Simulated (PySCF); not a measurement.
# How long does PBE0 take for C6H11As?

C6H11As (SMILES C=CC1CCC[AsH]1) has 18 atoms, and is taken here as neutral and with spin multiplicity 1. An NMR calculation at the PBE0/pcSseg-1 level (198 basis functions) took 24 s in PySCF, on 1 thread of an Arm Neoverse V2. Every run below took under a minute.

Neighbour distances: C–As 1.99 to 2.03 Å, C–C 1.34 to 1.53 Å, As–H 1.53 Å, C–H 1.09 to 1.11 Å. NMR calculations, computed with PySCF 2.14.0 (with in-house routines). Settings: pcSseg-1 (198 functions); density fitting. Each one ran with 1 thread of an Arm Neoverse V2.

| Method | Mean C shielding (ppm) | Mean H shielding (ppm) | HOMO–LUMO gap (eV) | Wall time | Notes |
| --- | --- | --- | --- | --- | --- |
| PBE | 108.3 | 28.14 | 4.94 | 36 s |  |
| PBE0 | 113.9 | 28.18 | 7.01 | 24 s | continuum solvent, dichloromethane |

No cost ratio is given, since the runs differ in settings.

Each time is the wall time of a single run on a host shared with other jobs, which makes it rough. Results belong to these settings; their convergence is not shown here.
